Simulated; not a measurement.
# What r²SCAN and PBE0 cost for AlNH6O3

AlNH6O3 (SMILES [NH3+][Al-]([OH])([OH])[OH]) has 11 atoms, and is taken here as neutral and with spin multiplicity 3, which need not be its ground state. A run at the PBE0/def2-TZVPD level (254 basis functions) needed 55 s, on 2 threads of an Arm Neoverse V1.

Neighbour distances: Al–O 1.73 Å, Al–N 2.01 Å, O–H 0.96 Å, N–H 1.02 Å. Single point, computed with an electronic-structure code. Settings: def2-TZVPD (254 functions); unrestricted. PBE0 took 55 s on 2 threads of an Arm Neoverse V1. Result: energy −526.17227 hartree.

Another geometry was used too. Neighbour distances: Al–O 1.67 Å, Al–N 2.09 Å, O–H 0.94 Å, N–H 1.01 Å. Single point, computed with an electronic-structure code. Settings: def2-SVP (104 functions); unrestricted; no search from other starts. r²SCAN-D4 took 6.6 s on 2 threads of an Arm Neoverse V1. Result: energy −525.95325 hartree.

The PBE0/def2-TZVPD run was launched with `dft run input.yaml --threads 2 --pin off --max-ram 5220MiB --events-out events.jsonl --progress --plain --runs-dir runs`.

Times are wall-clock times, each measured once on a host shared with other jobs, which makes it rough. The program was a development build of December 2026, and later builds may differ in speed. Unless noted, its times include a search for a lower state from other starts. Results belong to these settings; their convergence is not shown here.
